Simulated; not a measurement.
Timings for C6H9ClSi: PBE, CCSD(T) and more

C6H9ClSi has 17 atoms, and is taken here as neutral and with spin multiplicity 1. A run at the CCSD(T)/def2-SVP level (165 basis functions) finished in 16 s, on 4 threads of an Intel Xeon 6975P-C (Granite Rapids), building on an earlier run.

Neighbour distances: Si–Cl 2.10 Å, Si–C 1.88 Å, C–C 1.35 Å, C–H 1.10 to 1.11 Å. Single points, run with an electronic-structure code. Settings: no search from other starts. Hardware for each run: 4 threads of an Intel Xeon 6975P-C (Granite Rapids).

Method        Basis                      Energy (hartree)  Correlation energy (hartree)  HOMO–LUMO gap (eV)  Dipole (D)  Wall time  Notes
LDA           def2-TZVP (314 functions)  −979.00274        –                             4.78                –           2.0 s      started from an earlier run
PBE-D4        def2-TZVP (314 functions)  −983.21052        –                             4.82                –           2.6 s      started from an earlier run
r²SCAN-D4     def2-TZVP (314 functions)  −983.65541        –                             5.20                –           4.2 s      started from an earlier run
HF            6-31G (98 functions)       −980.69152        –                             13.37               –           0.65 s
CAM-B3LYP-D4  def2-TZVP (314 functions)  −983.74788        –                             9.32                –           4.9 s      started from an earlier run
PBE0-D4       def2-TZVP (314 functions)  −983.30072        –                             6.87                1.71        7.0 s      started from an earlier run; also forces
r²SCANh-D4    def2-TZVP (314 functions)  −983.64178        –                             5.96                –           5.5 s      started from an earlier run
MP2           def2-TZVP (314 functions)  −982.23466        −1.24316                      –                   –           6.5 s      16 frozen orbitals; started from an earlier run
RPA@PBE       def2-TZVP (314 functions)  −982.97206        −2.06402                      –                   –           7.5 s      16 frozen orbitals; started from an earlier run
CCSD(T)       def2-SVP (165 functions)   −981.62221        −1.14419                      –                   –           16 s       16 frozen orbitals; started from an earlier run

No ratio to PBE-D4/def2-TZVP is drawn for the higher levels, because of different settings or a start from an earlier run.

The CCSD(T)/def2-SVP run was launched with:
    dft run in.yaml --threads 4 --pin off --events-out ev --progress --plain --max-ram 8704MiB

Each time is the wall time of a single run on a shared host, where other jobs can slow it. The times of the program are those of a development build of December 2026. The results hold for the settings shown, and need not be converged.
